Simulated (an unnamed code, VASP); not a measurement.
# The cost of calculations on AlB2Sb3

The system is a crystal of composition AlB2Sb3. A run at the HSE06 level (6 atoms, 4×4×4 k mesh) needed 5.6 min in the unnamed code, on 4 threads of an Intel Xeon at 2.5 GHz (Skylake/Cascade Lake).

Cell: 6 atoms, space group Imm2, edges of 6.824 Å, angles of 146.8°, 60.2° and 131.3°, 21.56 Å³ per atom. Single points with forces, stress and bands on a path, run with the unnamed code. Settings: no spin polarisation. Each one ran with 4 threads of an Intel Xeon at 2.5 GHz (Skylake/Cascade Lake).
- PBE (plane waves to 420 eV with PAW; 8×8×8 mesh): 28 s; gap 0.26 eV, pressure 1.2 GPa, largest force 0.112 eV/Å
- r²SCAN (plane waves to 500 eV with PAW; 8×8×8 mesh): 36 s; gap 0.41 eV, pressure 0.0 GPa, largest force 0.001 eV/Å
- HSE06 (plane waves to 420 eV with PAW; 4×4×4 mesh): 5.6 min; gap 0.83 eV, pressure −0.9 GPa, largest force 0.075 eV/Å
- PBE0 (plane waves to 420 eV with PAW; 4×4×4 mesh; also fields on a grid): 5.9 min; gap 1.49 eV, pressure −1.1 GPa, largest force 0.072 eV/Å

No ratio to PBE is drawn for r²SCAN, HSE06 or PBE0, since the runs differ in settings.

Starting cell: 6 atoms, space group Imm2, edges of 6.855 Å, angles of 146.8°, 60.2° and 131.3°, 21.86 Å³ per atom. Relaxation of cell and atoms, run with VASP 6.6.1. Settings: plane waves to 550 eV with PAW (Al, B, Sb); an 8×8×8 k mesh; no spin polarisation; r²SCAN. Result: relaxed volume 21.64 Å³/atom, gap 0.41 eV.

The HSE06 run was launched with `dft run input.yaml --threads 4 --pin off --max-ram 6451MiB --backend cpu --events-out ev --progress --plain --runs-dir out`.

Times are wall-clock times, each measured once on a host shared with other jobs, which makes it rough. The times of the unnamed code are those of a development build of December 2026. Gaps are read on the k mesh, which can miss the band edges. Results belong to these settings; their convergence is not shown here.
